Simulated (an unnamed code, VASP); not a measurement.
# The cost of calculations on B10Si6C6P10

The system is an interface cell of composition B10Si6C6P10. A run at the HSE06 level (32 atoms, 4×3×1 k mesh) needed 14 s in the unnamed code, on one NVIDIA H100 GPU and 4 threads of an AMD EPYC 7R13 (Zen 3).

Cell: 32 atoms, edges of 3.196, 4.520 and 25.181 Å, angles of 90°. Single points with forces, populations and analysis of states, computed with the unnamed code. Settings: a 4×3×1 k mesh; no spin polarisation. Each run used one NVIDIA H100 GPU and 4 threads of an AMD EPYC 7R13 (Zen 3).
- r²SCAN (plane waves to 500 eV with PAW): 3.8 s; gap 0.77 eV, largest force 0.188 eV/Å
- HSE06 (plane waves to 420 eV with PAW; also fields on a grid): 14 s; gap 1.27 eV, largest force 0.125 eV/Å

No cost ratio is given, since the runs differ in settings.

The cell is the same as above. Single point with forces and stress, computed with VASP 6.6.1. Settings: plane waves to 520 eV with PAW (B, C, P, Si); a 6×4×1 k mesh; no spin polarisation; PBEsol with 1 MPI rank on an Intel Xeon. Result: gap 0.42 eV, largest force 0.010 eV/Å.

The HSE06 run was launched with `dft run in.yaml --threads 4 --pin off --max-ram 38950MiB --runs-dir r --events-out ev --progress --plain --backend cuda --devices 0, --max-vram 37GiB`.

Each time is the wall time of a single run on a shared host, where other jobs can slow it. Other jobs may have used the GPU too. The unnamed code was a development build of December 2026, and later builds may differ in speed. Gaps lie between the cell's highest filled and lowest empty level on the k mesh. The results hold for the settings shown, and need not be converged.
